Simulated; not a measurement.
# Timings for C3H9BN2Si: r²SCAN, CCSD(T) and more

C3H9BN2Si (SMILES BN[SiH](N)C#CC) has 16 atoms, and is taken here as neutral and with spin multiplicity 1. A run at the CCSD(T)/def2-SVP level (147 basis functions) needed 30 s, on 4 threads of an Arm Neoverse V1.

Neighbour distances include: Si–N 1.73 to 1.76 Å, Si–C 1.83 Å, C–C 1.22 to 1.46 Å, B–N 1.40 Å. Single points, computed with an electronic-structure code. Each run used 4 threads of an Arm Neoverse V1.

| Method | Basis | Energy (hartree) | Correlation energy (hartree) | Wall time | Notes |
| --- | --- | --- | --- | --- | --- |
| MP2 | def2-TZVPP (354 functions) | −542.65188 | −1.11693 | 9.0 s | 11 frozen orbitals |
| CCSD(T) | def2-SVP (147 functions) | −542.14186 | −1.00486 | 30 s | 11 frozen orbitals |

No ratio is drawn from the two times, since the runs differ in settings.

Another geometry was used too. Neighbour distances include: Si–N 1.73 to 1.75 Å, Si–C 1.85 Å, C–C 1.20 to 1.45 Å, B–N 1.39 Å. Single point, run with an electronic-structure code. Settings: def2-SVP (147 functions); no search from other starts. r²SCAN-D4 took 1.9 s on 4 threads of an Arm Neoverse V1. Result: energy −543.15648 hartree.

The CCSD(T)/def2-SVP run was launched with `dft run input.yaml --threads 4 --pin off --max-ram 7830MiB --events-out events.jsonl --progress --plain --runs-dir runs`.

Each time is the wall time of a single run on a host shared with other jobs, which makes it rough. The times of the program are those of a development build of December 2026. Unless noted, its times include a search for a lower state from other starts. The results hold for the settings shown, and need not be converged.
